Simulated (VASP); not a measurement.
# Li3RhF6: results and run times by method

The system is a crystal of composition Li3RhF6. A run at the r²SCAN level (10 atoms, 4×4×4 k mesh) needed 8.6 min in VASP, with 1 MPI rank on an Intel Xeon Platinum 8375C (Ice Lake).

Cell: 10 atoms, space group Fm-3m, edges of 5.571 Å, angles of 60°, 12.23 Å³ per atom. Single point with forces and stress, computed with VASP 6.6.1. Settings: plane waves to 520 eV with PAW (F, Li_sv, Rh_pv); a 4×4×4 k mesh; no spin polarisation. PBE took 2.4 min with 1 MPI rank on an Intel Xeon Platinum 8488C (Sapphire Rapids). Result: gap 1.90 eV, largest force 0.148 eV/Å.

Cell: 10 atoms, space group Fm-3m, edges of 5.571 Å, angles of 60°, 12.23 Å³ per atom. Single point with forces, stress and fields on a grid, computed with VASP 6.6.1. Settings: plane waves to 830 eV with PAW (F, Li_sv, Rh_pv); a 4×4×4 k mesh; no spin polarisation. r²SCAN took 8.6 min with 1 MPI rank on an Intel Xeon Platinum 8375C (Ice Lake). Result: gap 2.49 eV, pressure −4.0 GPa, largest force 0.275 eV/Å.

The time of r²SCAN includes a first step with PBE, which took 1.7 min.

Each step of the r²SCAN run was launched with `mpirun -np 1 vasp_std > vasp.out`.

Times are wall-clock times, each measured once on a shared host, where other jobs can slow it. Gaps are read on the k mesh, which can miss the band edges. Results belong to these settings; their convergence is not shown here.
